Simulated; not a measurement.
# How long does B2PLYP take for C2H3BF3N?

C2H3BF3N has 10 atoms, and is taken here with a charge of +1 and with spin multiplicity 2. A run at the B2PLYP/6-31G level (69 basis functions) needed 20 s, on 4 threads of an Arm Neoverse V2. Every run below took under a minute.

Neighbour distances include: B–F 1.35 Å, C–N 1.14 Å, C–C 1.44 Å, B–N 1.76 Å. Single point with forces, run with an electronic-structure code. Settings: 6-31G (69 functions); unrestricted. B2PLYP (7 frozen orbitals) took 20 s on 4 threads of an Arm Neoverse V2. Result: energy −456.23923 hartree.

Another geometry was used too. Neighbour distances include: B–F 1.34 to 1.40 Å, C–N 1.06 Å, C–C 1.52 Å, B–N 1.81 Å. The geometry need not be a minimum. Single point, run with an electronic-structure code. Settings: aug-cc-pVDZ (188 functions); unrestricted. LDA took 15 s on 4 threads of an Arm Neoverse V2. Result: energy −453.53662 hartree.

The B2PLYP/6-31G run was launched with `dft run in.yaml --threads 4 --pin off --events-out ev --progress --plain --max-ram 10444MiB`.

Each time is the wall time of a single run on a shared host, where other jobs can slow it. The program was a development build of December 2026, and later builds may differ in speed. Unless noted, its times include a search for a lower state from other starts. The results hold for the settings shown, and need not be converged.
